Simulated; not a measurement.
As2 at 13 levels of theory: results, times and hardware

As2 has 2 atoms, and is taken here with a charge of −1 and with spin multiplicity 4, which need not be its ground state. A run at the CCSDT(Q)/aug-cc-pVTZ level (118 basis functions) needed 39 s, on one NVIDIA H100 GPU and 2 threads of an AMD EPYC 7R13 (Zen 3).

Neighbour distances: As–As 2.18 Å. Single points, run with an electronic-structure code.

Method               Basis                        Energy (hartree)  Correlation energy (hartree)  Wall time  Hardware                                            Notes
PBE                  aug-cc-pVTZ (118 functions)  −4471.14268       –                             4.7 s      1 × NVIDIA H100 + 2 threads, AMD EPYC 7R13 (Zen 3)  unrestricted
r²SCAN               aug-cc-pVTZ (118 functions)  −4471.79826       –                             4.5 s      1 × NVIDIA H100 + 2 threads, AMD EPYC 7R13 (Zen 3)  unrestricted
HF                   aug-cc-pVTZ (118 functions)  −4468.48805       –                             17 s       1 thread, AMD EPYC 7R13 (Zen 3)                     unrestricted
B3LYP                aug-cc-pVTZ (118 functions)  −4471.89744       –                             2.7 s      1 × NVIDIA H100 + 2 threads, AMD EPYC 7R13 (Zen 3)  unrestricted
PBE0                 aug-cc-pVTZ (118 functions)  −4471.27333       –                             2.6 s      1 × NVIDIA H100 + 2 threads, AMD EPYC 7R13 (Zen 3)  unrestricted
ωB97M-V              aug-cc-pVTZ (118 functions)  −4471.56647       –                             6.0 s      1 × NVIDIA H100 + 2 threads, AMD EPYC 7R13 (Zen 3)  unrestricted
B2PLYP               aug-cc-pVTZ (118 functions)  −4470.98976       –                             3.3 s      1 × NVIDIA H100 + 2 threads, AMD EPYC 7R13 (Zen 3)  28 frozen orbitals; unrestricted
MP2                  def2-SVPD (76 functions)     −4506.85562       −0.16873                      5.5 s      1 thread, Arm Neoverse V1                           28 frozen orbitals; unrestricted; scalar-relativistic
RPA@PBE              aug-cc-pVTZ (118 functions)  −4468.85481       −0.40321                      6.0 s      1 × NVIDIA H100 + 2 threads, AMD EPYC 7R13 (Zen 3)  28 frozen orbitals; unrestricted
FIC-NEVPT4(SD)(5,6)  cc-pVDZ (54 functions)       −4468.50784       –                             14 s       1 thread, Arm Neoverse V1                           frozen core; restricted open-shell
CCSD(T)              aug-cc-pVTZ (118 functions)  −4468.74233       −0.25428                      13 s       1 × NVIDIA H100 + 2 threads, AMD EPYC 7R13 (Zen 3)  28 frozen orbitals; unrestricted
CCSDT                STO-3G (36 functions)        −4418.39619       −0.02713                      0.90 s     1 thread, Arm Neoverse V1                           28 frozen orbitals; unrestricted
CCSDT(Q)             aug-cc-pVTZ (118 functions)  −4468.74446       −0.25640                      39 s       1 × NVIDIA H100 + 2 threads, AMD EPYC 7R13 (Zen 3)  28 frozen orbitals; unrestricted

No ratio to PBE/aug-cc-pVTZ is drawn for the higher levels, because of different hardware or settings or searches for a lower state. The highest filled level lies above zero in at least one run, where the extra charge is then held only by the finite basis. CCSDT(Q)/aug-cc-pVTZ lies 2.13 millihartree below CCSD(T)/aug-cc-pVTZ.

The CCSDT(Q)/aug-cc-pVTZ run was launched with:
    dft run in.yaml --threads 2 --pin off --events-out ev --progress --plain --max-ram 24576MiB --backend cuda --devices 0, --max-vram 18GiB

Each time is the wall time of a single run on a host shared with other jobs, which makes it rough. Other jobs may have used the GPU too. The times of the program are those of a development build of December 2026. Unless noted, its times include a search for a lower state from other starts. The results hold for the settings shown, and need not be converged.
